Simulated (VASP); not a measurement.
How long does r²SCAN take for Si8Br2?

The system is a slab of composition Si8Br2. A relaxation of the atoms at the r²SCAN level (10 atoms, 8×8×1 k mesh) finished in 53 min in VASP, with 4 MPI ranks on an Intel Xeon Platinum 8488C (Sapphire Rapids).

Starting cell: 10 atoms, edges of 3.847, 3.847 and 28.707 Å, angles of 90°, 90° and 120°. Relaxations of the atoms, run with VASP 6.6.1. Settings: plane waves to 520 eV with PAW (Br, Si); an 8×8×1 k mesh; no spin polarisation. Each run used 4 MPI ranks on an Intel Xeon Platinum 8488C (Sapphire Rapids).

Method  Gap (eV)  Wall time
PBE     0.83      5.9 min
r²SCAN  1.03      53 min

No cost ratio is given, because of possibly different numbers of steps. From PBE to r²SCAN the gap goes from 0.83 to 1.03 eV.

The r²SCAN run was launched with:
    mpirun -np 4 vasp_std > vasp.out

Each time is the wall time of a single run on a shared host, where other jobs can slow it. Gaps lie between the cell's highest filled and lowest empty level on the k mesh. The results hold for the settings shown, and need not be converged.
